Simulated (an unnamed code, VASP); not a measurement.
# CsPtAs: results and run times by method

The system is a crystal of composition CsPtAs. A relaxation of cell and atoms at the r²SCAN+rVV10 level (6 atoms, 6×6×6 k mesh) finished in 3.3 min in the unnamed code, on 2 threads of an AMD EPYC (Zen 3).

Starting cell: 6 atoms, space group R-3m, edges of 12.896 Å, angles of 18.7°, 32.20 Å³ per atom. Relaxation of cell and atoms, run with the unnamed code. Settings: plane waves to 500 eV with PAW; a 6×6×6 k mesh; no spin polarisation. r²SCAN+rVV10 took 3.3 min on 2 threads of an AMD EPYC (Zen 3). Result: relaxed volume 32.50 Å³/atom, no gap.

The cell is the same as at the start above. Single point with forces and stress, computed with VASP 6.6.1. Settings: plane waves to 500 eV with PAW (As, Cs_sv, Pt); a 6×6×6 k mesh; no spin polarisation. PBEsol result: no gap, pressure 0.1 GPa, largest force 0.030 eV/Å.

The r²SCAN+rVV10 run was launched with `dft run input.yaml --threads 2 --pin off --max-ram 2211MiB --backend cpu --events-out ev --progress --plain --runs-dir out`.

Times are wall-clock times, each measured once on a shared host, where other jobs can slow it. The unnamed code was a development build of December 2026, and later builds may differ in speed. The results hold for the settings shown, and need not be converged.
